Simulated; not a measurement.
# BSiH2F3 at 2 levels of theory: results, times and hardware

BSiH2F3 (SMILES F[B-](F)(F)[SiH2+]) has 7 atoms, and is taken here as neutral and with spin multiplicity 1. A run at the r²SCAN-D4/def2-SVP level (84 basis functions) needed 1.2 s, on 1 thread of an Intel Xeon 6975P-C (Granite Rapids).

Neighbour distances: B–Si 2.04 Å, B–F 1.35 to 1.40 Å, Si–H 1.47 Å. Single points, computed with an electronic-structure code. Hardware for each run: 1 thread of an Intel Xeon 6975P-C (Granite Rapids).
- r²SCAN-D4 (def2-SVP, 84 functions; no search from other starts): 1.2 s; energy −614.65655 hartree, HOMO–LUMO gap 2.83 eV
- HF (STO-3G, 31 functions): 0.16 s; energy −605.31253 hartree

No cost ratio is given, since the runs differ in settings.

The r²SCAN-D4/def2-SVP run was launched with `dft run input.yaml --threads 1 --pin off --max-ram 2610MiB --events-out events.jsonl --progress --plain --runs-dir runs`.

Times are wall-clock times, each measured once on a shared host, where other jobs can slow it. The program was a development build of December 2026, and later builds may differ in speed. Unless noted, its times include a search for a lower state from other starts. Results belong to these settings; their convergence is not shown here.
